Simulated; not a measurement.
# C2H5AlSn: results and run times by method

C2H5AlSn has 9 atoms, and is taken here as neutral and with spin multiplicity 1. A run at the r²SCAN-D4/def2-SVP level (97 basis functions) needed 4.8 s, on 2 threads of an Intel Xeon at 2.5 GHz (Skylake/Cascade Lake). Every run below took under ten seconds.

Neighbour distances include: Al–Sn 2.60 Å, Sn–C 2.54 Å, Al–C 2.01 Å, C–C 1.38 Å. Single points, computed with an electronic-structure code. Each one ran with 2 threads of an Intel Xeon at 2.5 GHz (Skylake/Cascade Lake).
- r²SCAN-D4 (def2-SVP, 97 functions; no search from other starts; core potential): 4.8 s; energy −535.75254 hartree, HOMO–LUMO gap 3.13 eV
- HF (STO-3G, 51 functions): 1.6 s; energy −6279.90935 hartree

No ratio is drawn from the two times, since the runs differ in settings.

The r²SCAN-D4/def2-SVP run was launched with `dft run input.yaml --threads 2 --pin off --max-ram 4350MiB --events-out events.jsonl --progress --plain --runs-dir runs`.

Each time is the wall time of a single run on a host shared with other jobs, which makes it rough. The program was a development build of December 2026, and later builds may differ in speed. Unless noted, its times include a search for a lower state from other starts. The results hold for the settings shown, and need not be converged.
